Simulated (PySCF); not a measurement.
# C22H14: results and run times by method

C22H14 (SMILES C=c1ccc2cccc3c4c(=C)ccc5cccc(c1c23)c54) has 36 atoms, and is taken here as neutral and with spin multiplicity 1. An NMR calculation at the PBE0/pcSseg-2 level (988 basis functions) needed 2.0 min in PySCF, on 4 threads of an Intel Xeon Platinum 8488C (Sapphire Rapids). Every run below took under five minutes.

Neighbour distances: C–C 1.35 to 1.47 Å, C–H 1.09 Å. NMR calculations, computed with PySCF 2.14.0 (with in-house routines). Settings: pcSseg-2 (988 functions); density fitting. Each run used 4 threads of an Intel Xeon Platinum 8488C (Sapphire Rapids).
- PBE0: 2.0 min; mean C shielding 45.1 ppm, mean H shielding 23.97 ppm, HOMO–LUMO gap 2.55 eV
- mPW1PW91: 2.0 min; mean C shielding 44.4 ppm, mean H shielding 24.04 ppm, HOMO–LUMO gap 2.55 eV

No cost ratio is given, since the runs differ in settings.

Times are wall-clock times, each measured once on a shared host, where other jobs can slow it. The results hold for the settings shown, and need not be converged.
